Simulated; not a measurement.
# CH2BSSi at 3 levels of theory: results, times and hardware

CH2BSSi has 6 atoms, and is taken here with a charge of +1 and with spin multiplicity 1. A run at the CCSD(T)/def2-TZVP level (148 basis functions) needed 19 s, on 1 thread of an Arm Neoverse V2. Every run below took under a minute.

Neighbour distances include: Si–S 2.27 Å, C–S 2.05 Å, B–S 1.85 Å, Si–C 1.89 Å. Single points, computed with an electronic-structure code. Each one ran with 1 thread of an Arm Neoverse V2.
- PBE0 (def2-TZVPD, 181 functions; also forces): 6.9 s; energy −751.22619 hartree, HOMO–LUMO gap 5.50 eV
- CCSD(T) (def2-TZVP, 148 functions; 12 frozen orbitals): 19 s; energy −750.48523 hartree, correlation energy −0.55829 hartree

No cost ratio is given, since the runs differ in settings.

Another geometry was used too. Neighbour distances include: Si–S 2.42 Å, C–S 1.95 Å, B–S 1.76 Å, Si–C 1.88 Å. Single point, computed with an electronic-structure code. Settings: def2-SVP (74 functions); no search from other starts. r²SCAN-D4 took 1.8 s on 1 thread of an Arm Neoverse V2. Result: energy −751.15550 hartree.

The CCSD(T)/def2-TZVP run was launched with `dft run input.yaml --threads 1 --pin off --max-ram 2610MiB --events-out events.jsonl --progress --plain --runs-dir runs`.

Each time is the wall time of a single run on a host shared with other jobs, which makes it rough. The times of the program are those of a development build of December 2026. Unless noted, its times include a search for a lower state from other starts. Results belong to these settings; their convergence is not shown here.
